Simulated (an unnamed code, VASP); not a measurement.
# How long does r²SCAN take for CuTeI5?

The system is a crystal of composition CuTeI5. A relaxation of cell and atoms at the r²SCAN+rVV10 level (7 atoms, 4×4×4 k mesh) needed 1.7 h in VASP, with 1 MPI rank on an AMD EPYC (Zen 5).

Starting cell: 7 atoms, space group P4/mmm, edges of 5.484, 5.484 and 7.395 Å, angles of 90°, 31.77 Å³ per atom. Relaxation of cell and atoms, run with VASP 6.6.1. Settings: plane waves to 660 eV with PAW (Cu, I, Te); a 4×4×4 k mesh; no spin polarisation. r²SCAN+rVV10 took 1.7 h with 1 MPI rank on an AMD EPYC (Zen 5). Result: relaxed volume 33.38 Å³/atom, no gap.

The time of r²SCAN+rVV10 includes a first relaxation with PBE, which took 21 min.

Starting cell: 7 atoms, space group P1, edges of 4.574, 4.549 and 10.980 Å, angles of 89.6°, 90.4° and 89.5°, 32.64 Å³ per atom. Relaxation of cell and atoms, computed with the unnamed code. Settings: plane waves to 420 eV with PAW; a 4×4×2 k mesh; no spin polarisation; PBEsol. Result: relaxed volume 39.15 Å³/atom, no gap.

Each step of the r²SCAN+rVV10 run was launched with `mpirun -np 1 vasp_std > vasp.out`.

Times are wall-clock times, each measured once on a shared host, where other jobs can slow it. Results belong to these settings; their convergence is not shown here.
